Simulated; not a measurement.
# CrI2 at 9 levels of theory: results, times and hardware

CrI2 has 3 atoms, and is taken here as neutral and with spin multiplicity 3, which need not be its ground state. A run at the RPA@PBE/def2-TZVP level (145 basis functions) needed 56 s, on 4 threads of an Arm Neoverse V2, building on an earlier run.

Neighbour distances: Cr–I 2.52 Å. Single points, computed with an electronic-structure code. Settings: unrestricted; no search from other starts. Each run used 4 threads of an Arm Neoverse V2.

| Method | Basis | Energy (hartree) | Correlation energy (hartree) | Wall time | Notes |
| --- | --- | --- | --- | --- | --- |
| LDA | def2-TZVP (145 functions) | −1636.85781 | – | 6.5 s | core potential; started from an earlier run |
| PBE-D4 | def2-TZVP (145 functions) | −1639.69336 | – | 53 s | core potential; started from an earlier run |
| B97M-V | def2-TZVP (145 functions) | −1639.65401 | – | 1.7 min | core potential; started from an earlier run |
| r²SCAN-D4 | def2-TZVP (145 functions) | −1640.15668 | – | 27 s | core potential; started from an earlier run |
| HF | STO-3G (72 functions) | −14733.88028 | – | 4.9 s |  |
| PBE0-D4 | def2-TZVP (145 functions) | −1639.75734 | – | 18 s | core potential; started from an earlier run |
| PBE-QIDH | def2-TZVP (145 functions) | −1639.28492 | – | 70 s | 13 frozen orbitals; core potential; started from an earlier run |
| MP2 | def2-TZVP (145 functions) | −1638.02524 | −1.30236 | 16 s | 13 frozen orbitals; core potential; started from an earlier run |
| RPA@PBE | def2-TZVP (145 functions) | −1638.41539 | −1.82104 | 56 s | 13 frozen orbitals; core potential; started from an earlier run |

No ratio to PBE-D4/def2-TZVP is drawn for the higher levels, because of a start from an earlier run. ⟨S²⟩ of the unrestricted determinant reaches 3.04, against 2.00 for a pure spin state.

The RPA@PBE/def2-TZVP run was launched with `dft run in.yaml --threads 4 --pin off --events-out ev --progress --plain --max-ram 3916MiB`.

Times are wall-clock times, each measured once on a shared host, where other jobs can slow it. The times of the program are those of a development build of December 2026. The results hold for the settings shown, and need not be converged.
